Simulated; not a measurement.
Ru3H4 at 8 levels of theory: results, times and hardware

Ru3H4 has 7 atoms, and is taken here as neutral and with spin multiplicity 3, which need not be its ground state. A run at the RPA@PBE/def2-TZVP level (144 basis functions) finished in 8.0 s, on 4 threads of an Arm Neoverse V1, building on an earlier run. Every run below took under five minutes.

Neighbour distances: Ru–Ru 2.28 to 2.50 Å, Ru–H 1.56 to 1.79 Å. Single points, computed with an electronic-structure code. Settings: def2-TZVP (144 functions); unrestricted; no search from other starts; core potential; started from an earlier run. Each one ran with 4 threads of an Arm Neoverse V1.

Method     Energy (hartree)  Correlation energy (hartree)  Wall time  Notes
PBE-D4     −287.14944        –                             5.0 s
r²SCAN-D4  −287.15608        –                             25 s
HF         −284.41938        –                             9.5 s
PBE0-D4    −286.95108        –                             15 s
ωB97M-V    −286.65101        –                             79 s
ωB97X-V    −286.80155        –                             66 s
PBE-QIDH   −286.56458        –                             21 s       no frozen orbitals
RPA@PBE    −286.48413        −2.30734                      8.0 s      no frozen orbitals

No ratio to PBE-D4 is drawn for the higher levels, because of a start from an earlier run. ⟨S²⟩ of the unrestricted determinant reaches 4.41, against 2.00 for a pure spin state.

The RPA@PBE run was launched with:
    dft run in.yaml --threads 4 --pin off --events-out ev --progress --plain --max-ram 3916MiB

Each time is the wall time of a single run on a host shared with other jobs, which makes it rough. The program was a development build of December 2026, and later builds may differ in speed. Results belong to these settings; their convergence is not shown here.
